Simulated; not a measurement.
# The cost of calculations on AuSn9

AuSn9 has 10 atoms, and is taken here with a charge of +1 and with spin multiplicity 1. A run at the RPA@PBE/def2-SVP level (266 basis functions) took 91 s, on 6 threads of an AMD EPYC, building on an earlier run. Every run below took under five minutes.

Neighbour distances: Au–Sn 2.77 to 2.85 Å, Sn–Sn 2.87 to 3.36 Å. Single points, computed with an electronic-structure code. Settings: def2-SVP (266 functions); no search from other starts; core potential; started from an earlier run. Hardware for each run: 6 threads of an AMD EPYC.
- PBE-D4: 21 s; energy −2064.76436 hartree, HOMO–LUMO gap 1.00 eV
- r²SCAN-D4 (also forces): 53 s; energy −2065.44834 hartree, HOMO–LUMO gap 1.13 eV
- PBE0-D4: 72 s; energy −2064.74894 hartree, HOMO–LUMO gap 2.06 eV
- MP2 (36 frozen orbitals): 70 s; energy −2056.42554 hartree, correlation energy −1.43800 hartree
- RPA@PBE (36 frozen orbitals): 91 s; energy −2056.82165 hartree, correlation energy −1.97004 hartree

No ratio to PBE-D4 is drawn for the higher levels, because of different settings or a start from an earlier run.

The RPA@PBE run was launched with `dft run in.yaml --threads 6 --pin off --events-out ev --progress --plain --max-ram 7833MiB`.

Times are wall-clock times, each measured once on a host shared with other jobs, which makes it rough. The times of the program are those of a development build of December 2026. The results hold for the settings shown, and need not be converged.
